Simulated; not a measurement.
C2H8AlN: results and run times by method

C2H8AlN has 12 atoms, and is taken here as neutral and with spin multiplicity 1. A run at the CCSD(T)/def2-TZVPP level (247 basis functions) took 69 s, on 4 threads of an Arm Neoverse V2. Every run below took under five minutes.

Neighbour distances include: Al–N 1.93 Å, Al–C 2.15 to 2.23 Å, C–N 1.34 Å, Al–H 1.59 Å. The geometry comes from a search for a transition state. Single points, run with an electronic-structure code. Each one ran with 4 threads of an Arm Neoverse V2.

Method     Basis                       Energy (hartree)  Correlation energy (hartree)  HOMO–LUMO gap (eV)  Wall time  Notes
LDA        def2-TZVPP (247 functions)  −375.93230        –                             –                   1.0 s
PBE-D4     def2-TZVPP (247 functions)  −377.90197        –                             –                   1.5 s
B97M-V     def2-TZVPP (247 functions)  −378.15612        –                             –                   7.5 s
r²SCAN-D4  def2-TZVPP (247 functions)  −378.11040        –                             –                   3.0 s
HF         STO-3G (32 functions)       −372.11183        –                             –                   0.10 s
B3LYP-D4   def2-TZVPP (247 functions)  −378.26022        –                             –                   1.8 s
PBE0-D4    def2-TZVPP (247 functions)  −377.93870        –                             6.09                2.0 s
ωB97M-V    def2-TZVPP (247 functions)  −378.11761        –                             –                   6.0 s
B2PLYP     def2-TZVPP (247 functions)  −377.97145        –                             –                   3.7 s      8 frozen orbitals
MP2        def2-QZVPP (481 functions)  −377.47434        −0.70801                      –                   16 s       8 frozen orbitals
RPA@PBE    def2-TZVPP (247 functions)  −377.84808        −1.14709                      –                   3.7 s      8 frozen orbitals
CCSD(T)    def2-TZVPP (247 functions)  −377.49029        −0.73808                      –                   69 s       8 frozen orbitals

On like hardware and at like settings, B2PLYP/def2-TZVPP took about 2.5 times as long as PBE-D4/def2-TZVPP, RPA@PBE/def2-TZVPP about 2.4 times and CCSD(T)/def2-TZVPP about 46 times. No ratio to PBE-D4/def2-TZVPP is drawn for MP2/def2-QZVPP, since the runs differ in settings.

The CCSD(T)/def2-TZVPP run was launched with:
    dft run in.yaml --threads 4 --pin off --events-out ev --progress --plain --max-ram 9574MiB

Each time is the wall time of a single run on a host shared with other jobs, which makes it rough. The times of the program are those of a development build of December 2026. Unless noted, its times include a search for a lower state from other starts. Results belong to these settings; their convergence is not shown here.
